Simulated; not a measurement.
# How long does r²SCAN take for Sr3Fe2O5Br2?

The system is a crystal of composition Sr3Fe2O5Br2. A run at the r²SCAN+U level (12 atoms, 8×8×8 k mesh) needed 52 s, on 4 threads of an Arm Neoverse V1. Every run below took under a minute.

Cell: 12 atoms, space group I4/mmm, edges of 3.955, 3.955 and 13.011 Å, angles of 98.7°, 98.7° and 90°, 16.56 Å³ per atom. Single point with forces, DOS, populations and fields on a grid, computed with an electronic-structure code. Settings: plane waves to 420 eV with PAW; a 6×6×6 k mesh; spin-polarised; started from an earlier run. PBE+U (U = 5.3 eV on Fe) took 33 s on 4 threads of an Arm Neoverse N1. Result: gap 0.58 eV, largest force 0.574 eV/Å, net moment 10.00 μB.

The forces show that the atoms are well away from equilibrium.

Another cell: 12 atoms, space group I4/mmm, edges of 13.011 Å, angles of 162.5°, 162.5° and 24.8°, 16.56 Å³ per atom. Single point with forces and stress, run with an electronic-structure code. Settings: plane waves to 500 eV with PAW (an earlier set); an 8×8×8 k mesh; no spin polarisation. r²SCAN+U (U = 3.1 eV on Fe) took 52 s on 4 threads of an Arm Neoverse V1. Result: no gap, pressure −4.9 GPa, largest force 0.420 eV/Å.

The r²SCAN+U run was launched with `dft run input.yaml --threads 4 --pin off --max-ram 10240MiB --backend cpu --events-out ev --progress --plain --runs-dir out`.

Times are wall-clock times, each measured once on a shared host, where other jobs can slow it. The times of the program are those of a development build of December 2026. With spin, its times can include a search for a lower state. Gaps are read on the k mesh, which can miss the band edges. Results belong to these settings; their convergence is not shown here.
